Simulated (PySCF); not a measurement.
# C11H12BNO3S at 3 levels of theory: results, times and hardware

C11H12BNO3S (SMILES CC12SCC3C(=O)O[B-](O)(c4ccccc41)[NH+]32) has 29 atoms, and is taken here as neutral and with spin multiplicity 1. An NMR calculation at the B3LYP/pcSseg-1 level (356 basis functions) needed 3.8 min in PySCF, on 1 thread of an Intel Xeon at 2.3 GHz. Every run below took under ten minutes.

Neighbour distances include: C–S 1.81 to 1.85 Å, C–O 1.20 to 1.30 Å, C–N 1.46 to 1.48 Å, B–O 1.38 to 1.48 Å. NMR calculations, computed with PySCF 2.14.0 (with in-house routines). Settings: pcSseg-1 (356 functions); density fitting. Each one ran with 1 thread of an Intel Xeon at 2.3 GHz.

| Method | Mean C shielding (ppm) | Mean H shielding (ppm) | HOMO–LUMO gap (eV) | Wall time |
| --- | --- | --- | --- | --- |
| PBE | 70.3 | 27.31 | 4.17 | 5.2 min |
| B3LYP | 67.9 | 27.55 | 5.85 | 3.8 min |
| PBE0 | 74.0 | 27.37 | 6.26 | 3.8 min |

At the same numerical settings on the same kind of machine, PBE0 took about 0.73 times as long as PBE. A ratio under one can come from fewer iterations or a quieter host.

Each time is the wall time of a single run on a shared host, where other jobs can slow it. The results hold for the settings shown, and need not be converged.
